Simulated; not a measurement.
# What PBE and r²SCAN cost for ScBSb3

The system is a crystal of composition ScBSb3. A run at the r²SCAN level (10 atoms, 6×6×6 k mesh) took 97 s, on 1 thread of an Arm Neoverse V2. Every run below took under five minutes.

Cell: 10 atoms, space group R-3, edges of 6.251 Å, angles of 74.9°, 22.28 Å³ per atom. Single points with forces and stress, computed with an electronic-structure code. Settings: a 6×6×6 k mesh; no spin polarisation. Each one ran with 1 thread of an Arm Neoverse V2.
- PBE (plane waves to 420 eV with PAW): 44 s; no gap, pressure 0.0 GPa, largest force 0.007 eV/Å
- r²SCAN (plane waves to 500 eV with PAW): 97 s; no gap, pressure −0.6 GPa, largest force 0.096 eV/Å

No cost ratio is given, since the runs differ in settings.

The r²SCAN run was launched with `dft run input.yaml --threads 1 --pin off --max-ram 2560MiB --backend cpu --events-out ev --progress --plain --runs-dir out`.

Times are wall-clock times, each measured once on a host shared with other jobs, which makes it rough. The times of the program are those of a development build of December 2026. Results belong to these settings; their convergence is not shown here.
